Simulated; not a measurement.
CAu at 13 levels of theory: results, times and hardware

CAu has 2 atoms, and is taken here as neutral and with spin multiplicity 2. A run at the CCSDT(Q)/def2-SVP level (46 basis functions) finished in 5.1 min, on 1 thread of an Intel Xeon Platinum 8259CL (Cascade Lake). Every run below took under ten minutes.

No bond of normal length joins Au and C, which come within 4.20 Å. The geometry need not be a minimum. Single points, run with an electronic-structure code. Settings: def2-SVP (46 functions); core potential. Each run used 1 thread of an Intel Xeon Platinum 8259CL (Cascade Lake).

Method         Energy (hartree)  Correlation energy (hartree)  Wall time  Notes
PBE            −173.49419        –                             22 s       unrestricted
r²SCAN         −173.54291        –                             42 s       unrestricted
HF             −172.43058        –                             7.5 s      unrestricted
B3LYP          −173.57068        –                             17 s       unrestricted
PBE0           −173.45894        –                             20 s       unrestricted
ωB97M-V        −173.41369        –                             2.3 min    unrestricted
PBE-QIDH       −173.20349        –                             33 s       5 frozen orbitals; unrestricted
MP2            −172.73308        −0.30250                      8.0 s      5 frozen orbitals; unrestricted
RPA@PBE        −172.87606        −0.47166                      29 s       5 frozen orbitals; unrestricted
MRCISD+Q(3,3)  −172.74195        –                             13 s       frozen core; restricted open-shell
CCSD(T)        −172.74520        −0.31463                      40 s       5 frozen orbitals; unrestricted
BCCD(T)        −172.74530        −0.31472                      46 s       5 frozen orbitals; unrestricted
CCSDT(Q)       −172.74580        −0.31522                      5.1 min    5 frozen orbitals; unrestricted

No ratio to PBE is drawn for the higher levels, because of different settings or searches for a lower state. ⟨S²⟩ of the unrestricted determinant reaches 1.75, against 0.75 for a pure spin state. CCSDT(Q) lies 0.60 millihartree below CCSD(T).

The CCSDT(Q) run was launched with:
    dft run in.yaml --threads 1 --pin off --events-out ev --progress --plain --max-ram 2393MiB

Times are wall-clock times, each measured once on a shared host, where other jobs can slow it. The program was a development build of December 2026, and later builds may differ in speed. Unless noted, its times include a search for a lower state from other starts. The results hold for the settings shown, and need not be converged.
